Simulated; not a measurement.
C2H7OSb at 2 levels of theory: results, times and hardware

C2H7OSb (SMILES C[CH2][SbH2+][O-]) has 11 atoms, and is taken here as neutral and with spin multiplicity 1. A run at the r²SCAN-D4/def2-SVP level (103 basis functions) finished in 1.8 s, on 2 threads of an Arm Neoverse V1.

Neighbour distances include: Sb–O 1.75 Å, C–Sb 2.13 Å, C–C 1.52 Å, Sb–H 1.66 Å. Single points, computed with an electronic-structure code. Hardware for each run: 2 threads of an Arm Neoverse V1.

Method     Basis                     Energy (hartree)  Wall time  Notes
r²SCAN-D4  def2-SVP (103 functions)  −395.67826        1.8 s      no search from other starts; core potential
HF         STO-3G (49 functions)     −6403.92654       0.38 s

No cost ratio is given, since the runs differ in settings.

The r²SCAN-D4/def2-SVP run was launched with:
    dft run input.yaml --threads 2 --pin off --max-ram 4350MiB --events-out events.jsonl --progress --plain --runs-dir runs

Times are wall-clock times, each measured once on a host shared with other jobs, which makes it rough. The times of the program are those of a development build of December 2026. Unless noted, its times include a search for a lower state from other starts. The results hold for the settings shown, and need not be converged.
